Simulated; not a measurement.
# How long does CCSDT(Q) take for AlBH2?

AlBH2 has 4 atoms, and is taken here with a charge of +1 and with spin multiplicity 4, which need not be its ground state. A run at the CCSDT(Q)/cc-pVTZ level (92 basis functions) took 14 s, on one NVIDIA H100 GPU and 2 threads of an AMD EPYC 7R13 (Zen 3).

Neighbour distances: Al–B 1.91 Å, Al–H 1.57 Å, B–H 1.18 Å. Single points, run with an electronic-structure code.

| Method | Basis | Energy (hartree) | Correlation energy (hartree) | Wall time | Hardware | Notes |
| --- | --- | --- | --- | --- | --- | --- |
| LDA | cc-pVTZ (92 functions) | −266.59597 | – | 2.8 s | 1 × NVIDIA H100 + 2 threads, AMD EPYC 7R13 (Zen 3) | unrestricted |
| PBE | cc-pVTZ (92 functions) | −267.77953 | – | 2.6 s | 1 × NVIDIA H100 + 2 threads, AMD EPYC 7R13 (Zen 3) | unrestricted |
| r²SCAN | cc-pVTZ (92 functions) | −267.91838 | – | 4.3 s | 1 × NVIDIA H100 + 2 threads, AMD EPYC 7R13 (Zen 3) | unrestricted |
| HF | cc-pVTZ (92 functions) | −267.30337 | – | 0.76 s | 1 thread, AMD EPYC 7R13 (Zen 3) | unrestricted |
| B3LYP | cc-pVTZ (92 functions) | −267.98079 | – | 3.6 s | 1 × NVIDIA H100 + 2 threads, AMD EPYC 7R13 (Zen 3) | unrestricted |
| PBE0 | cc-pVTZ (92 functions) | −267.80481 | – | 3.8 s | 1 × NVIDIA H100 + 2 threads, AMD EPYC 7R13 (Zen 3) | unrestricted |
| ωB97M-V | cc-pVTZ (92 functions) | −267.91147 | – | 6.5 s | 1 × NVIDIA H100 + 2 threads, AMD EPYC 7R13 (Zen 3) | unrestricted |
| B2PLYP | cc-pVTZ (92 functions) | −267.80391 | – | 4.9 s | 1 × NVIDIA H100 + 2 threads, AMD EPYC 7R13 (Zen 3) | 6 frozen orbitals; unrestricted |
| RPA@PBE | cc-pVTZ (92 functions) | −267.55654 | −0.29006 | 4.2 s | 1 × NVIDIA H100 + 2 threads, AMD EPYC 7R13 (Zen 3) | 6 frozen orbitals; unrestricted |
| FIC-NEVPT4(SD)(3,9) | 6-31G (26 functions) | −267.29747 | – | 2.9 s | 1 thread, AMD EPYC 7B13 (Zen 3) | frozen core; restricted open-shell |
| CCSD(T) | cc-pVTZ (92 functions) | −267.44341 | −0.14004 | 2.7 s | 1 × NVIDIA H100 + 2 threads, AMD EPYC 7R13 (Zen 3) | 6 frozen orbitals; unrestricted |
| CCSD(T) | def2-QZVPP (187 functions) | −267.45431 | −0.14487 | 24 s | 4 threads, Arm Neoverse N1 | 6 frozen orbitals; unrestricted |
| CCSDT(Q) | cc-pVTZ (92 functions) | −267.44538 | −0.14201 | 14 s | 1 × NVIDIA H100 + 2 threads, AMD EPYC 7R13 (Zen 3) | 6 frozen orbitals; unrestricted |
| CCSDTQ | cc-pVDZ (42 functions) | −267.40880 | −0.12494 | 13 s | 1 × NVIDIA H100 + 2 threads, AMD EPYC 7R13 (Zen 3) | 6 frozen orbitals; unrestricted |
| full CI | cc-pVDZ (42 functions) | −267.40877 | – | 70 s | 1 × NVIDIA H100 + 2 threads, AMD EPYC 7R13 (Zen 3) | 6 frozen orbitals; restricted open-shell |

No ratio to PBE/cc-pVTZ is drawn for the higher levels, because of different hardware or settings or searches for a lower state. CCSDT(Q)/cc-pVTZ lies 1.97 millihartree below CCSD(T)/cc-pVTZ. The T1 diagnostic reaches 0.058, so coupled cluster is less dependable here than usual.

The CCSDT(Q)/cc-pVTZ run was launched with `dft run in.yaml --threads 2 --pin off --events-out ev --progress --plain --max-ram 16896MiB --backend cuda --devices 0, --max-vram 18GiB`.

Times are wall-clock times, each measured once on a shared host, where other jobs can slow it. Other jobs may have used the GPU too. The program was a development build of December 2026, and later builds may differ in speed. Unless noted, its times include a search for a lower state from other starts. The results hold for the settings shown, and need not be converged.
